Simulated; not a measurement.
# How long does r²SCAN take for Si3H2F2?

Si3H2F2 has 7 atoms, and is taken here as neutral and with spin multiplicity 1. A run at the r²SCAN-D4/def2-SVP level (92 basis functions) took 3.6 s, on 1 thread of an Arm Neoverse V2.

Neighbour distances: Si–Si 2.22 to 2.23 Å, Si–F 1.64 to 1.68 Å, Si–H 1.47 to 1.51 Å. Single points, computed with an electronic-structure code. Each run used 1 thread of an Arm Neoverse V2.
- r²SCAN-D4 (def2-SVP, 92 functions; no search from other starts): 3.6 s; energy −1068.74440 hartree, HOMO–LUMO gap 1.32 eV
- HF (STO-3G, 39 functions): 0.30 s; energy −1053.86620 hartree

No cost ratio is given, since the runs differ in settings.

The r²SCAN-D4/def2-SVP run was launched with `dft run input.yaml --threads 1 --pin off --max-ram 2610MiB --events-out events.jsonl --progress --plain --runs-dir runs`.

Each time is the wall time of a single run on a host shared with other jobs, which makes it rough. The program was a development build of December 2026, and later builds may differ in speed. Unless noted, its times include a search for a lower state from other starts. Results belong to these settings; their convergence is not shown here.
